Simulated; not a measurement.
# What PBE and CCSD(T) cost for C2H6BFSSi

C2H6BFSSi (SMILES BC(=C)S[SiH2]F) has 12 atoms, and is taken here as neutral and with spin multiplicity 1. A run at the CCSD(T)/def2-TZVPP level (292 basis functions) needed 5.2 min, on 4 threads of an Arm Neoverse V2. Every run below took under ten minutes.

Neighbour distances include: Si–S 2.11 Å, Si–F 1.60 Å, C–S 1.78 Å, C–C 1.34 Å. Single points, computed with an electronic-structure code. Hardware for each run: 4 threads of an Arm Neoverse V2.

| Method | Basis | Energy (hartree) | Correlation energy (hartree) | HOMO–LUMO gap (eV) | Dipole (D) | Wall time | Notes |
| --- | --- | --- | --- | --- | --- | --- | --- |
| PBE-D4 | def2-TZVPP (292 functions) | −891.78548 | – | 2.73 | 1.87 | 3.3 s | also forces |
| r²SCAN-D4 | def2-TZVPP (292 functions) | −892.18932 | – | 3.15 | 1.91 | 6.0 s | also forces |
| B3LYP-D4 | def2-TZVPP (292 functions) | −892.41522 | – | 4.30 | 1.94 | 6.5 s | also forces |
| PBE0-D4 | def2-TZVPP (292 functions) | −891.86325 | – | 4.72 | – | 4.2 s |  |
| ωB97X-V | def2-TZVPP (292 functions) | −892.17952 | – | 9.10 | – | 10 s |  |
| B2PLYP | def2-TZVPP (292 functions) | −891.94975 | – | – | – | 8.5 s | 14 frozen orbitals |
| MP2 | def2-QZVPP (548 functions) | −891.04548 | −1.04063 | – | – | 34 s | 14 frozen orbitals |
| CCSD(T) | def2-TZVPP (292 functions) | −891.03548 | −1.06053 | – | – | 5.2 min | 14 frozen orbitals |

With matching settings and hardware, r²SCAN-D4/def2-TZVPP took about 1.8 times as long as PBE-D4/def2-TZVPP, and B3LYP-D4/def2-TZVPP about 2.0 times. No ratio to PBE-D4/def2-TZVPP is drawn for the other higher levels, since the runs differ in settings.

The CCSD(T)/def2-TZVPP run was launched with `dft run in.yaml --threads 4 --pin off --events-out ev --progress --plain --max-ram 10444MiB`.

Each time is the wall time of a single run on a shared host, where other jobs can slow it. The program was a development build of December 2026, and later builds may differ in speed. Unless noted, its times include a search for a lower state from other starts. The results hold for the settings shown, and need not be converged.
